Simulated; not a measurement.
# What PBE and CCSD(T) cost for Cs2Br3

Cs2Br3 has 5 atoms, and is taken here with a charge of −1 and with spin multiplicity 1. A run at the CCSD(T)/def2-SVPD level (177 basis functions) needed 3.1 min, on 4 threads of an Intel Xeon at 2.5 GHz, building on an earlier run. Every run below took under five minutes.

Neighbour distances: Cs–Cs 4.00 Å, Cs–Br 3.49 Å. Single points, computed with an electronic-structure code. Settings: no search from other starts; core potential; started from an earlier run. Hardware for each run: 4 threads of an Intel Xeon at 2.5 GHz.

| Method | Basis | Energy (hartree) | Correlation energy (hartree) | HOMO–LUMO gap (eV) | Wall time | Notes |
| --- | --- | --- | --- | --- | --- | --- |
| PBE-D4 | def2-TZVPD (235 functions) | −7761.99102 | – | 3.30 | 11 s | also forces |
| r²SCAN-D4 | def2-TZVPD (235 functions) | −7763.12384 | – | 4.02 | 16 s |  |
| HF | def2-TZVPD (235 functions) | −7757.32288 | – | 7.87 | 12 s |  |
| B3LYP-D4 | def2-TZVPD (235 functions) | −7763.25245 | – | 4.38 | 18 s |  |
| PBE0-D4 | def2-TZVPD (235 functions) | −7762.25109 | – | 4.81 | 20 s |  |
| ωB97X-V | def2-TZVPD (235 functions) | −7762.42099 | – | 7.54 | 37 s |  |
| MP2 | def2-TZVPD (235 functions) | −7758.39466 | −1.07165 | – | 15 s | 27 frozen orbitals |
| CCSD(T) | def2-SVPD (177 functions) | −7757.24654 | −0.85462 | – | 3.1 min | 27 frozen orbitals |

No ratio to PBE-D4/def2-TZVPD is drawn for the higher levels, since the runs differ in settings.

The CCSD(T)/def2-SVPD run was launched with `dft run in.yaml --threads 4 --pin off --events-out ev --progress --plain --max-ram 4787MiB`.

Each time is the wall time of a single run on a host shared with other jobs, which makes it rough. The program was a development build of December 2026, and later builds may differ in speed. Results belong to these settings; their convergence is not shown here.
